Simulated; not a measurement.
# RbAs at 2 levels of theory: results, times and hardware

The system is a crystal of composition RbAs. A relaxation of cell and atoms at the r²SCAN level (16 atoms, 4×4×2 k mesh) needed 2.6 min, on 4 threads of an Arm Neoverse V2. Every run below took under ten minutes.

Starting cell: 16 atoms, space group P2_12_12_1, edges of 6.622, 6.972 and 12.154 Å, angles of 90°, 35.07 Å³ per atom. Relaxations of cell and atoms, run with an electronic-structure code. Settings: a 4×4×2 k mesh; no spin polarisation.

| Method | Basis | Relaxed volume (Å³/atom) | Gap (eV) | Wall time | Hardware |
| --- | --- | --- | --- | --- | --- |
| PBE | PAW, 420 eV | 36.44 | 0.60 | 7.5 min | 1 thread, Arm Neoverse V2 |
| r²SCAN | PAW, 500 eV | 35.03 | 0.91 | 2.6 min | 4 threads, Arm Neoverse V2 |

No ratio is drawn from the two times, since the runs differ in hardware and settings.

The r²SCAN run was launched with `dft run input.yaml --threads 4 --pin off --max-ram 8192MiB --backend cpu --events-out ev --progress --plain --runs-dir out`.

Each time is the wall time of a single run on a shared host, where other jobs can slow it. The times of the program are those of a development build of December 2026. Gaps are read on the k mesh, which can miss the band edges. The results hold for the settings shown, and need not be converged.
